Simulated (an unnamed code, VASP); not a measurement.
# What r²SCAN cost for YBi3P4

The system is a periodic cell of composition YBi3P4. A relaxation of cell and atoms at the r²SCAN+rVV10 level (8 atoms, 6×6×6 k mesh) finished in 51 min in VASP, with 1 MPI rank on an Intel Xeon Platinum 8481C (Sapphire Rapids).

Starting cell: 8 atoms, edges of 6.068 Å, angles of 109.5°, 21.50 Å³ per atom. Relaxation of cell and atoms, computed with VASP 6.6.1. Settings: plane waves to 550 eV with PAW (Bi_d, P, Y_sv); a 6×6×6 k mesh; no spin polarisation. r²SCAN+rVV10 took 51 min with 1 MPI rank on an Intel Xeon Platinum 8481C (Sapphire Rapids). Result: relaxed volume 22.00 Å³/atom, no gap.

The time of r²SCAN+rVV10 includes a first relaxation with PBE, which took 11 min.

Starting cell: 8 atoms, space group P1, edges of 6.038, 6.052 and 6.093 Å, angles of 110.4°, 109° and 108.7°, 21.51 Å³ per atom. Relaxation of cell and atoms, computed with the unnamed code. Further output: fields on a grid. Settings: plane waves to 420 eV with PAW; a 4×4×4 k mesh; no spin polarisation; PBEsol. Result: relaxed volume 24.07 Å³/atom, gap 0.26 eV.

Each step of the r²SCAN+rVV10 run was launched with `mpirun -np 1 vasp_std > vasp.out`.

Times are wall-clock times, each measured once on a host shared with other jobs, which makes it rough. Gaps are read on the k mesh, which can miss the band edges. The results hold for the settings shown, and need not be converged.
